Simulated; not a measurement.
# What PBEsol and r²SCAN cost for YAgH4

The system is a crystal of composition YAgH4. A relaxation of cell and atoms at the r²SCAN+rVV10 level (6 atoms, 6×6×6 k mesh) took 31 s, on 2 threads of an AMD EPYC 7R13 (Zen 3). Every run below took under a minute.

Starting cell: 6 atoms, space group P4/mmm, edges of 3.617, 3.617 and 4.731 Å, angles of 90°, 10.32 Å³ per atom. Relaxation of cell and atoms, run with an electronic-structure code. Settings: plane waves to 500 eV with PAW; a 6×6×6 k mesh; no spin polarisation. r²SCAN+rVV10 took 31 s on 2 threads of an AMD EPYC 7R13 (Zen 3). Result: relaxed volume 10.78 Å³/atom, no gap.

Starting cell: 12 atoms, space group P1, edges of 3.605, 7.259 and 4.747 Å, angles of 89.5°, 90.6° and 90.2°, 10.35 Å³ per atom. Relaxation of cell and atoms, run with an electronic-structure code. Settings: plane waves to 420 eV with PAW; a 6×4×4 k mesh; no spin polarisation. PBEsol took 32 s on one NVIDIA H100 GPU and 2 threads of an AMD EPYC 7R13 (Zen 3). Result: relaxed volume 10.97 Å³/atom, no gap.

The r²SCAN+rVV10 run was launched with `dft run input.yaml --threads 2 --pin off --max-ram 20275MiB --backend cpu --events-out ev --progress --plain --runs-dir out`.

Each time is the wall time of a single run on a shared host, where other jobs can slow it. Other jobs may have used the GPU too. The program was a development build of December 2026, and later builds may differ in speed. The results hold for the settings shown, and need not be converged.
